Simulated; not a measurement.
# Timings for C3H9AlO2: PBE, CCSD(T) and more

C3H9AlO2 has 15 atoms, and is taken here with a charge of +1 and with spin multiplicity 2. A run at the CCSD(T)/def2-TZVPP level (323 basis functions) needed 78 s, on one NVIDIA H100 GPU and 2 threads of an AMD EPYC 7R13 (Zen 3).

Neighbour distances include: Al–O 1.70 Å, Al–C 1.95 Å, C–C 1.53 Å, O–H 0.95 Å. Single points, run with an electronic-structure code. Settings: unrestricted. Each one ran with one NVIDIA H100 GPU and 2 threads of an AMD EPYC 7R13 (Zen 3).

| Method | Basis | Energy (hartree) | Correlation energy (hartree) | Wall time | Notes |
| --- | --- | --- | --- | --- | --- |
| PBE-D4 | def2-TZVPP (323 functions) | −512.06009 | – | 27 s |  |
| r²SCAN-D4 | def2-TZVPP (323 functions) | −512.34736 | – | 19 s |  |
| B3LYP-D4 | def2-TZVPP (323 functions) | −512.55964 | – | 22 s |  |
| PBE0-D4 | def2-TZVPP (323 functions) | −512.09573 | – | 15 s |  |
| ωB97M-V | def2-TZVPP (323 functions) | −512.37672 | – | 8.0 s |  |
| B2PLYP | def2-TZVPP (323 functions) | −512.18527 | – | 14 s | 10 frozen orbitals |
| MP2 | def2-QZVPP (625 functions) | −511.56473 | −1.12994 | 25 s | 10 frozen orbitals |
| CCSD(T) | def2-TZVPP (323 functions) | −511.55443 | −1.14025 | 78 s | 10 frozen orbitals |

No ratio to PBE-D4/def2-TZVPP is drawn for the higher levels, because of different settings or searches for a lower state.

The CCSD(T)/def2-TZVPP run was launched with `dft run in.yaml --threads 2 --pin off --events-out ev --progress --plain --max-ram 32768MiB --backend cuda --devices 0, --max-vram 18GiB`.

Times are wall-clock times, each measured once on a host shared with other jobs, which makes it rough. Other jobs may have used the GPU too. The program was a development build of December 2026, and later builds may differ in speed. Unless noted, its times include a search for a lower state from other starts. The results hold for the settings shown, and need not be converged.
